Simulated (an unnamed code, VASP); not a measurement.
Timings for GaN: PBE, G₀W₀@PBE and more

The system is a crystal of composition GaN. A run at the G₀W₀@PBE level (4 atoms, 6×6×4 k mesh) finished in 7.0 min in the unnamed code, on 2 threads of an Arm Neoverse V1.

Cell: 4 atoms, space group P6_3/mmc, edges of 3.300, 3.300 and 4.756 Å, angles of 90°, 90° and 120°, 11.21 Å³ per atom. Single points, run with the unnamed code. Settings: no spin polarisation.

Method      Basis        k mesh   Gap (eV)  Pressure (GPa)  Wall time  Hardware                    Notes
PBE         PAW, 420 eV  12×12×6  1.46      6.3             2.5 s      2 threads, Arm Neoverse V1  also forces, stress and bands on a path
r²SCAN      PAW, 500 eV  9×9×4    1.87      0.0             3.0 s      2 threads, Arm Neoverse V1  also forces and stress
HF          PAW, 420 eV  6×6×4    10.17     0.1             2.1 min    2 threads, Arm Neoverse N1  also forces, stress and bands on a path
HSE06       PAW, 420 eV  6×6×4    2.67      −0.2            25 s       4 threads, Arm Neoverse V2  also forces, stress and bands on a path
PBE0        PAW, 420 eV  6×6×4    3.35      −0.4            1.8 min    2 threads, Arm Neoverse N1  also forces, stress, bands on a path and fields on a grid
G₀W₀@HSE06  PAW, 420 eV  6×6×4    2.98      –               3.9 min    2 threads, Arm Neoverse V1  168 empty bands; screening to 140 eV; contour deformation
G₀W₀@LDA    PAW, 420 eV  6×6×4    2.39      –               1.9 min    2 threads, Arm Neoverse V1  168 empty bands; screening to 140 eV; contour deformation
G₀W₀@PBE    PAW, 420 eV  6×6×4    2.35      –               7.0 min    2 threads, Arm Neoverse V1  309 empty bands; screening to 210 eV; contour deformation

No ratio to PBE is drawn for the higher levels, since the runs differ in hardware or settings. The 2.98 eV of G₀W₀@HSE06 is a quasiparticle gap; its starting point has 2.67 eV.

Starting cell: 4 atoms, space group P6_3mc, edges of 3.189, 3.189 and 5.185 Å, angles of 90°, 90° and 120°, 11.42 Å³ per atom. Relaxations of cell and atoms, computed with the unnamed code. Settings: no spin polarisation.

Method  Basis        k mesh  Relaxed volume (Å³/atom)  Gap (eV)  Wall time  Hardware
PBE     PAW, 420 eV  8×8×5   11.76                     1.71      4.5 s      8 threads, Intel Xeon Platinum 8488C (Sapphire Rapids)
r²SCAN  PAW, 500 eV  8×8×5   11.37                     2.35      4.2 s      8 threads, Intel Xeon Platinum 8488C (Sapphire Rapids)
HSE06   PAW, 420 eV  6×6×4   11.37                     3.21      24 s       16 threads, AMD EPYC 9R14 (Zen 4)

No ratio to PBE is drawn for r²SCAN or HSE06, since the runs differ in hardware or settings.

Cell: 4 atoms, space group P6_3/mmc, edges of 3.300, 3.300 and 4.756 Å, angles of 90°, 90° and 120°, 11.21 Å³ per atom. Single points, computed with VASP 6.6.1. Settings: no spin polarisation.

Method    Basis                        k mesh   Gap (eV)  Pressure (GPa)  Hardware                                                 Notes
LDA       PAW (Ga_d, N), 520 eV        12×12×6  1.46      −4.3            1 MPI rank, Intel Xeon Platinum 8375C (Ice Lake)         also forces and stress
r²SCAN    PAW (Ga_d, N), 520 eV        12×12×6  1.88      0.9             1 MPI rank, Intel Xeon Platinum 8375C (Ice Lake)         also forces and stress
HSE06     PAW (Ga_d, N), 520 eV        6×6×4    2.68      −0.3            2 MPI ranks, Intel Xeon Platinum 8259CL (Cascade Lake)   also forces and stress
G₀W₀@PBE  PAW (Ga_d_GW, N_GW), 500 eV  6×6×4    2.39      –               1 MPI rank, Intel Xeon Platinum 8488C (Sapphire Rapids)  151 bands; screening to 120 eV; PRECFOCK = Fast

The gap is 0.42 eV wider with r²SCAN than with LDA. The 2.39 eV of G₀W₀@PBE is a quasiparticle gap; its starting point has 1.46 eV.

The G₀W₀@PBE (unnamed code) run was launched with:
    dft run input.yaml --threads 2 --pin off --max-ram 3686MiB --backend cpu --events-out ev --progress --plain --runs-dir out

Each time is the wall time of a single run on a host shared with other jobs, which makes it rough. The unnamed code was a development build of December 2026, and later builds may differ in speed. Gaps are read on the k mesh, which can miss the band edges. Results belong to these settings; their convergence is not shown here.
